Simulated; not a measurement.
# Mg3ZnC at 2 levels of theory: results, times and hardware

The system is a crystal of composition Mg3ZnC. A relaxation of cell and atoms at the r²SCAN level (5 atoms, 8×8×8 k mesh) finished in 35 s, on 1 thread of a virtual AMD Turin (Zen 5). Every run below took under a minute.

Starting cell: 5 atoms, space group Pm-3m, edges of 4.407 Å, angles of 90°, 17.12 Å³ per atom. Relaxations of cell and atoms, run with an electronic-structure code. Settings: an 8×8×8 k mesh; no spin polarisation.

| Method | Basis | Relaxed volume (Å³/atom) | Gap (eV) | Wall time | Hardware |
| --- | --- | --- | --- | --- | --- |
| PBE | PAW, 420 eV | 17.06 | none | 16 s | 1 thread, Arm Neoverse V2 |
| r²SCAN | PAW, 500 eV | 16.66 | none | 35 s | 1 thread, virtual AMD Turin (Zen 5) |

No cost ratio is given, since the runs differ in hardware and settings.

The r²SCAN run was launched with `dft run input.yaml --threads 1 --pin off --max-ram 3072MiB --backend cpu --events-out ev --progress --plain --runs-dir out`.

Times are wall-clock times, each measured once on a host shared with other jobs, which makes it rough. The program was a development build of December 2026, and later builds may differ in speed. The results hold for the settings shown, and need not be converged.
